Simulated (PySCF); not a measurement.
# What WP04 and B3LYP cost for C11H8S

C11H8S (SMILES C#Cc1csc2cc(C)ccc12) has 20 atoms, and is taken here as neutral and with spin multiplicity 1. A run at the B3LYP/def2-SVP level (212 basis functions) took 34 s in PySCF, on 1 thread of an Arm Neoverse N1.

Neighbour distances: C–S 1.73 to 1.74 Å, C–C 1.20 to 1.50 Å, C–H 1.05 to 1.09 Å. NMR calculation, computed with PySCF 2.14.0 (with in-house routines). Settings: pcSseg-1 (251 functions); density fitting; continuum solvent, dimethylsulfoxide. WP04 took 94 s on 1 thread of an Arm Neoverse N1. Result: mean C shielding 59.1 ppm, mean H shielding 26.69 ppm, HOMO–LUMO gap 4.30 eV.

The geometry is the same as above. Single point, run with PySCF 2.14.0 (with in-house routines). Settings: def2-SVP (212 functions); density fitting; continuum solvent, dimethylsulfoxide. B3LYP took 34 s on 1 thread of an Arm Neoverse N1. Result: energy −821.71124 hartree, HOMO–LUMO gap 4.84 eV, dipole 1.20 D.

Times are wall-clock times, each measured once on a shared host, where other jobs can slow it. Results belong to these settings; their convergence is not shown here.
